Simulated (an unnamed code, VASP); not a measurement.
# The cost of calculations on BaSO4

The system is a crystal of composition BaSO4. A run at the evGW₀@PBE level (6 atoms, 4×4×4 k mesh) finished in 35 min in VASP, with 1 MPI rank on an AMD EPYC 7R13 (Zen 3).

Cell: 6 atoms, space group F-43m, edges of 5.231 Å, angles of 60°, 16.87 Å³ per atom. Single points, run with VASP 6.6.1. Settings: no spin polarisation.
- PBE (plane waves to 520 eV with PAW (Ba_sv, O, S); 6×6×6 mesh; also forces and stress): 38 s with 1 MPI rank on an Intel Xeon 6975P-C (Granite Rapids); gap 4.49 eV, pressure 0.1 GPa, largest force 0.018 eV/Å
- r²SCAN (plane waves to 660 eV with PAW (Ba_sv, O, S); 5×5×5 mesh; also forces and stress): 2.4 min with 1 MPI rank on an Intel Xeon; gap 4.93 eV, pressure −3.8 GPa, largest force 0.688 eV/Å
- evGW₀@PBE (plane waves to 450 eV with PAW (Ba_sv_GW, O_GW, S_GW); 4×4×4 mesh; 154 bands; screening to 70 eV; 4 iterations; PRECFOCK = Fast): 35 min with 1 MPI rank on an AMD EPYC 7R13 (Zen 3); gap 6.60 eV

No ratio to PBE is drawn for r²SCAN or evGW₀@PBE, since the runs differ in hardware and settings. The 6.60 eV of evGW₀@PBE is a quasiparticle gap; its starting point has 4.49 eV. The time of r²SCAN includes a first step with PBE, which took 33 s. Of the 35 min for evGW₀@PBE, the GW step itself took 32 min.

The starting cell is the same as above. Relaxations of cell and atoms, run with the unnamed code. Settings: a 6×6×6 k mesh; no spin polarisation. Each run used 2 threads of an Arm Neoverse N1.
- PBE (plane waves to 420 eV with PAW): relaxed volume 16.82 Å³/atom, gap 4.49 eV
- r²SCAN (plane waves to 500 eV with PAW): relaxed volume 16.16 Å³/atom, gap 5.01 eV

Each step of the evGW₀@PBE run was launched with `mpirun -np 1 vasp_std > vasp.out`.

Times are wall-clock times, each measured once on a host shared with other jobs, which makes it rough. Gaps are read on the k mesh, which can miss the band edges. Results belong to these settings; their convergence is not shown here.
